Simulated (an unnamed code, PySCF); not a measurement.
# C3HF3N2S: results and run times by method

C3HF3N2S (SMILES Fc1nsc(C(F)F)n1) has 10 atoms, and is taken here as neutral and with spin multiplicity 1. A run at the CCSD(T)/def2-SVP level (135 basis functions) took 9.9 s in the unnamed code, on 4 threads of an Intel Xeon 6975P-C (Granite Rapids).

Neighbour distances include: N–S 1.67 Å, C–S 1.75 Å, C–F 1.32 to 1.37 Å, C–N 1.31 to 1.36 Å. Single points, computed with the unnamed code. Hardware for each run: 4 threads of an Intel Xeon 6975P-C (Granite Rapids).

| Method | Basis | Energy (hartree) | Correlation energy (hartree) | Wall time | Notes |
| --- | --- | --- | --- | --- | --- |
| MP2 | def2-TZVPP (304 functions) | −920.89991 | −1.77127 | 5.4 s | 13 frozen orbitals |
| CCSD(T) | def2-SVP (135 functions) | −919.80410 | −1.45699 | 9.9 s | 13 frozen orbitals |

No ratio is drawn from the two times, since the runs differ in settings.

Another geometry was used too. Neighbour distances include: N–S 1.64 Å, C–S 1.72 Å, C–F 1.32 to 1.36 Å, C–N 1.32 to 1.34 Å. The geometry need not be a minimum. NMR calculation, run with PySCF 2.14.0 (with in-house routines). Settings: pcSseg-1 (165 functions); density fitting; PBE0. Result: mean C shielding 21.9 ppm, mean H shielding 24.05 ppm, HOMO–LUMO gap 6.20 eV.

Another geometry was used too. Neighbour distances include: N–S 1.62 Å, C–S 1.74 Å, C–F 1.31 to 1.35 Å, C–N 1.30 to 1.34 Å. Single point, computed with the unnamed code. Settings: def2-SVP (135 functions); no search from other starts. r²SCAN-D4 took 0.82 s on 4 threads of an Intel Xeon 6975P-C (Granite Rapids). Result: energy −921.33092 hartree.

The CCSD(T)/def2-SVP run was launched with `dft run input.yaml --threads 4 --pin off --max-ram 7830MiB --events-out events.jsonl --progress --plain --runs-dir runs`.

Each time is the wall time of a single run on a host shared with other jobs, which makes it rough. The unnamed code was a development build of December 2026, and later builds may differ in speed. Unless noted, its times include a search for a lower state from other starts. The results hold for the settings shown, and need not be converged.
